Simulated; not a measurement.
# The cost of calculations on NaZn32Se32

The system is a supercell of composition NaZn32Se32 with a charge of −1 per cell. A run at the HSE06 level (65 atoms, 1×1×1 shifted k mesh) finished in 42 s, on one NVIDIA GB200 GPU and 8 threads of an Arm Neoverse V2.

Cell: 65 atoms, edges of 11.267 Å, angles of 90°, 22.00 Å³ per atom. Single point with forces, populations and analysis of states, run with an electronic-structure code. Settings: plane waves to 420 eV with PAW; a 1×1×1 shifted k mesh; no spin polarisation; symmetry off. HSE06 took 42 s on one NVIDIA GB200 GPU and 8 threads of an Arm Neoverse V2. Result: largest force 0.103 eV/Å.

At one k point in this cell, the results of HSE06 may be off.

Starting cell: 65 atoms, edges of 11.267 Å, angles of 90°, 22.00 Å³ per atom. Its atoms' positions may differ from those above. Relaxation of the atoms, computed with an electronic-structure code. Further output: populations. Settings: plane waves to 420 eV with PAW; a 1×1×1 shifted k mesh; no spin polarisation; symmetry off. PBEsol took 4.0 s on one NVIDIA GB200 GPU and 8 threads of an Arm Neoverse V2. Result: gap 0.32 eV.

The HSE06 run was launched with `dft run in.yaml --threads 8 --pin off --max-ram 118750MiB --runs-dir r --events-out ev --progress --plain --backend cuda --devices 0, --max-vram 170GiB`.

Times are wall-clock times, each measured once on a shared host, where other jobs can slow it. Other jobs may have used the GPU too. The times of the program are those of a development build of December 2026. Gaps lie between the cell's highest filled and lowest empty level on the k mesh. The results hold for the settings shown, and need not be converged.
